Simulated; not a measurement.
C2H6BN: results and run times by method

C2H6BN has 10 atoms, and is taken here as neutral and with spin multiplicity 1. A run at the CCSD(T)/def2-TZVPP level (208 basis functions) needed 74 s, on 2 threads of an Arm Neoverse V1. Every run below took under five minutes.

Neighbour distances include: C–N 1.34 Å, C–C 1.37 Å, B–C 1.50 Å, N–H 1.00 to 1.01 Å. Single points, run with an electronic-structure code. Settings: def2-TZVPP (208 functions). Each run used 2 threads of an Arm Neoverse V1.

Method     Energy (hartree)  Correlation energy (hartree)  HOMO–LUMO gap (eV)  Wall time  Notes
PBE-D4     −159.24286        –                             –                   2.3 s
r²SCAN-D4  −159.35956        –                             –                   4.4 s
B3LYP-D4   −159.48154        –                             –                   2.6 s
PBE0-D4    −159.26189        –                             5.24                2.7 s
ωB97M-V    −159.37603        –                             –                   8.0 s
CCSD(T)    −159.09964        −0.70196                      –                   74 s       4 frozen orbitals

On like hardware and at like settings, r²SCAN-D4 took about 1.9 times as long as PBE-D4, ωB97M-V about 3.5 times and CCSD(T) about 32 times.

The CCSD(T) run was launched with:
    dft run in.yaml --threads 2 --pin off --events-out ev --progress --plain --max-ram 4352MiB

Each time is the wall time of a single run on a shared host, where other jobs can slow it. The times of the program are those of a development build of December 2026. Unless noted, its times include a search for a lower state from other starts. The results hold for the settings shown, and need not be converged.
